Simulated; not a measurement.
# The cost of calculations on CH7BSSi

CH7BSSi has 11 atoms, and is taken here with a charge of −1 and with spin multiplicity 2. A run at the revPBE0/STO-3G level (35 basis functions) took 2.2 s, on 2 threads of an Arm Neoverse V1. Every run below took under five minutes.

Neighbour distances include: C–S 1.85 Å, B–S 2.05 Å, Si–C 1.87 Å, B–C 1.57 Å. Single point, computed with an electronic-structure code. Settings: ANO-RCC-VTZP (226 functions); unrestricted. BLYP-D3(BJ)-ATM took 59 s on 2 threads of an Arm Neoverse V1. Result: energy −756.56068 hartree.

Another geometry was used too. Neighbour distances include: C–S 1.85 Å, B–S 2.04 Å, Si–C 1.99 Å, B–C 1.48 Å. The geometry need not be a minimum. Single point with forces, run with an electronic-structure code. Settings: STO-3G (35 functions); unrestricted. revPBE0 took 2.2 s on 2 threads of an Arm Neoverse V1. Result: energy −745.83479 hartree.

The revPBE0/STO-3G run was launched with `dft run in.yaml --threads 2 --pin off --events-out ev --progress --plain --max-ram 4352MiB`.

Times are wall-clock times, each measured once on a host shared with other jobs, which makes it rough. The times of the program are those of a development build of December 2026. Unless noted, its times include a search for a lower state from other starts. Results belong to these settings; their convergence is not shown here.
